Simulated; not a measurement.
# C3H10GaN: results and run times by method

C3H10GaN has 15 atoms, and is taken here as neutral and with spin multiplicity 1. A run at the CCSD(T)/def2-SVP level (138 basis functions) finished in 64 s, on 2 threads of an Intel Xeon at 2.5 GHz (Skylake/Cascade Lake). Every run below took under five minutes.

Neighbour distances include: Ga–N 2.20 Å, Ga–C 1.98 to 2.00 Å, C–N 1.51 Å, C–C 1.51 Å. Single points, run with an electronic-structure code. Each one ran with 2 threads of an Intel Xeon at 2.5 GHz (Skylake/Cascade Lake).

| Method | Basis | Energy (hartree) | Correlation energy (hartree) | Wall time | Notes |
| --- | --- | --- | --- | --- | --- |
| MP2 | def2-TZVPP (312 functions) | −2098.15581 | −0.99079 | 29 s | 13 frozen orbitals |
| CCSD(T) | def2-SVP (138 functions) | −2097.63420 | −0.90989 | 64 s | 13 frozen orbitals |

No ratio is drawn from the two times, since the runs differ in settings.

Another geometry was used too. Neighbour distances include: Ga–N 2.17 Å, Ga–C 2.02 Å, C–N 1.53 Å, C–C 1.52 Å. Single point, run with an electronic-structure code. Settings: def2-SVP (138 functions); no search from other starts. r²SCAN-D4 took 11 s on 2 threads of an Intel Xeon at 2.5 GHz (Skylake/Cascade Lake). Result: energy −2099.43347 hartree, HOMO–LUMO gap 5.36 eV.

The CCSD(T)/def2-SVP run was launched with `dft run input.yaml --threads 2 --pin off --max-ram 5220MiB --events-out events.jsonl --progress --plain --runs-dir runs`.

Each time is the wall time of a single run on a host shared with other jobs, which makes it rough. The program was a development build of December 2026, and later builds may differ in speed. Unless noted, its times include a search for a lower state from other starts. Results belong to these settings; their convergence is not shown here.
